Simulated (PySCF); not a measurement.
Timings for C3H3BiN4: revPBE and TPSS

C3H3BiN4 has 11 atoms, and is taken here as neutral and with spin multiplicity 1. A run at the TPSS level (139 basis functions) needed 13 s in PySCF, on 4 threads of an Intel Xeon Platinum 8375C (Ice Lake), building on an earlier run. Every run below took under a minute.

Neighbour distances: C–Bi 2.24 Å, C–N 1.16 Å, N–H 1.02 Å. No bond of normal length joins C3BiN3 and NH3, which come within 3.30 Å. Single points with forces, computed with PySCF 2.14.0. Settings: Bi def2-SVP with ECP60, C def2-SVP, N def2-SVP, H def2-SVP (139 functions); density fitting; started from an earlier run. Hardware for each run: 4 threads of an Intel Xeon Platinum 8375C (Ice Lake).

Method  Energy (hartree)  HOMO–LUMO gap (eV)  Dipole (D)  Wall time
revPBE  −549.42292        4.26                9.80        9.7 s
TPSS    −549.41875        4.40                9.90        13 s

No ratio is drawn from the two times, because of a start from an earlier run.

The TPSS run was launched with:
    OMP_NUM_THREADS=4 python run.py

Times are wall-clock times, each measured once on a host shared with other jobs, which makes it rough. Results belong to these settings; their convergence is not shown here.
